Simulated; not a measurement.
What HF and PBE0 cost for GeSiNH5

GeSiNH5 (SMILES [SiH2]=[N][GeH3]) has 8 atoms, and is taken here as neutral and with spin multiplicity 1. A geometry optimisation at the PBE0-D4/def2-TZVP level (146 basis functions) needed 1.7 min, on 1 thread of an Arm Neoverse V1.

Neighbour distances at the start: Ge–N 1.84 Å, Si–N 1.61 Å, Ge–H 1.55 to 1.56 Å, Si–H 1.50 to 1.51 Å. Geometry optimisations, run with an electronic-structure code. Settings: def2-TZVP (146 functions).

Method   Energy (hartree)  Dipole (D)  Wall time  Hardware
HF       −2421.66024       2.80        4.1 min    1 thread, Arm Neoverse N1
PBE0-D4  −2423.79876       2.33        1.7 min    1 thread, Arm Neoverse V1

No ratio is drawn from the two times, since the runs differ in hardware.

The PBE0-D4 run was launched with:
    dft run input.yaml --threads 1 --pin off --max-ram 2560MiB --backend cpu --events-out ev --progress --plain --runs-dir out

Each time is the wall time of a single run on a host shared with other jobs, which makes it rough. The program was a development build of December 2026, and later builds may differ in speed. Unless noted, its times include a search for a lower state from other starts. The results hold for the settings shown, and need not be converged.
